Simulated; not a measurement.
# Ga2H6O6 at 6 levels of theory: results, times and hardware

Ga2H6O6 has 14 atoms, and is taken here as neutral and with spin multiplicity 1. A run at the CCSD(T)/def2-SVP level (178 basis functions) took 2.7 min, on 4 threads of an Arm Neoverse V2, building on an earlier run. Every run below took under five minutes.

Neighbour distances: Ga–O 1.78 to 2.06 Å, O–O 1.42 to 1.44 Å, Ga–H 1.54 Å, O–H 0.96 to 1.04 Å. Single points, run with an electronic-structure code. Settings: no search from other starts; started from an earlier run. Each run used 4 threads of an Arm Neoverse V2.
- BLYP-D4 (def2-TZVP, 318 functions): 5.5 s; energy −4304.95227 hartree, HOMO–LUMO gap 4.15 eV
- PBE-D4 (def2-TZVP, 318 functions; also forces): 6.5 s; energy −4303.81306 hartree, HOMO–LUMO gap 4.13 eV, dipole 1.85 D
- r²SCAN-D4 (def2-TZVP, 318 functions): 11 s; energy −4304.62009 hartree, HOMO–LUMO gap 4.79 eV
- HF (def2-TZVP, 318 functions): 9.0 s; energy −4299.31144 hartree, HOMO–LUMO gap 14.67 eV
- PBE0-D4 (def2-TZVP, 318 functions): 15 s; energy −4303.86580 hartree, HOMO–LUMO gap 7.16 eV
- CCSD(T) (def2-SVP, 178 functions; 24 frozen orbitals): 2.7 min; energy −4299.88763 hartree, correlation energy −1.63981 hartree

No ratio to PBE-D4/def2-TZVP is drawn for r²SCAN-D4/def2-TZVP, PBE0-D4/def2-TZVP or CCSD(T)/def2-SVP, since the runs differ in settings.

The CCSD(T)/def2-SVP run was launched with `dft run in.yaml --threads 4 --pin off --events-out ev --progress --plain --max-ram 4787MiB`.

Each time is the wall time of a single run on a host shared with other jobs, which makes it rough. The times of the program are those of a development build of December 2026. Results belong to these settings; their convergence is not shown here.
